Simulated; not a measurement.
# How long does r²SCAN take for C2H5Al2?

C2H5Al2 (SMILES C=[C]([AlH])[AlH2]) has 9 atoms, and is taken here as neutral and with spin multiplicity 2. A run at the r²SCAN-D4/def2-SVP level (89 basis functions) finished in 2.9 s, on 2 threads of an Arm Neoverse V2. Every run below took under ten seconds.

Neighbour distances: Al–C 2.00 to 2.03 Å, C–C 1.35 Å, Al–H 1.55 to 1.59 Å, C–H 1.09 Å. Single points, run with an electronic-structure code. Settings: unrestricted. Each one ran with 2 threads of an Arm Neoverse V2.

| Method | Basis | Energy (hartree) | Wall time | Notes |
| --- | --- | --- | --- | --- |
| r²SCAN-D4 | def2-SVP (89 functions) | −563.65433 | 2.9 s | no search from other starts |
| HF | STO-3G (33 functions) | −555.61181 | 0.30 s |  |

No cost ratio is given, since the runs differ in settings. ⟨S²⟩ of the unrestricted determinant reaches 1.04, against 0.75 for a pure spin state.

The r²SCAN-D4/def2-SVP run was launched with `dft run input.yaml --threads 2 --pin off --max-ram 4350MiB --events-out events.jsonl --progress --plain --runs-dir runs`.

Times are wall-clock times, each measured once on a host shared with other jobs, which makes it rough. The times of the program are those of a development build of December 2026. Unless noted, its times include a search for a lower state from other starts. The results hold for the settings shown, and need not be converged.
